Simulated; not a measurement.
# BPH6SO2: results and run times by method

BPH6SO2 has 11 atoms, and is taken here as neutral and with spin multiplicity 1. A run at the CCSD(T)/def2-TZVPP level (261 basis functions) needed 1.7 min, on 8 threads of an Arm Neoverse V1. Every run below took under five minutes.

Neighbour distances include: B–P 1.95 Å, B–O 1.36 Å, S–H 1.34 to 1.35 Å, P–H 1.42 Å. No bond of normal length joins BPH4O2 and H2S, which come within 2.40 Å. The geometry need not be a minimum. Single points, run with an electronic-structure code. Each one ran with 8 threads of an Arm Neoverse V1.

| Method | Basis | Energy (hartree) | Correlation energy (hartree) | HOMO–LUMO gap (eV) | Wall time | Notes |
| --- | --- | --- | --- | --- | --- | --- |
| BLYP-D4 | def2-TZVPP (261 functions) | −918.63398 | – | – | 1.4 s |  |
| PBE-D4 | def2-TZVPP (261 functions) | −918.13582 | – | – | 1.3 s |  |
| B97M-V | def2-TZVPP (261 functions) | −918.44240 | – | – | 5.5 s |  |
| r²SCAN-D4 | def2-TZVPP (261 functions) | −918.52133 | – | – | 2.6 s |  |
| HF | STO-3G (39 functions) | −905.71189 | – | – | 0.10 s |  |
| B3LYP-D4 | def2-TZVPP (261 functions) | −918.72595 | – | – | 1.6 s |  |
| PBE0-D4 | def2-TZVPP (261 functions) | −918.20435 | – | 7.32 | 1.9 s |  |
| ωB97M-V | def2-TZVPP (261 functions) | −918.55449 | – | – | 5.0 s |  |
| PBE-QIDH | def2-TZVPP (261 functions) | −918.00300 | – | – | 3.3 s | 13 frozen orbitals |
| MP2 | def2-QZVPP (491 functions) | −917.42436 | −1.00652 | – | 12 s | 13 frozen orbitals |
| RPA@PBE | def2-TZVPP (261 functions) | −917.85745 | −1.53289 | – | 3.2 s | 13 frozen orbitals |
| CCSD(T) | def2-TZVPP (261 functions) | −917.41049 | −1.02228 | – | 1.7 min | 13 frozen orbitals |

At the same numerical settings on the same kind of machine, PBE-QIDH/def2-TZVPP took about 2.5 times as long as PBE-D4/def2-TZVPP, RPA@PBE/def2-TZVPP about 2.5 times and CCSD(T)/def2-TZVPP about 78 times. No ratio to PBE-D4/def2-TZVPP is drawn for MP2/def2-QZVPP, since the runs differ in settings.

The CCSD(T)/def2-TZVPP run was launched with `dft run in.yaml --threads 8 --pin off --events-out ev --progress --plain --max-ram 19148MiB`.

Times are wall-clock times, each measured once on a shared host, where other jobs can slow it. The times of the program are those of a development build of December 2026. Unless noted, its times include a search for a lower state from other starts. The results hold for the settings shown, and need not be converged.
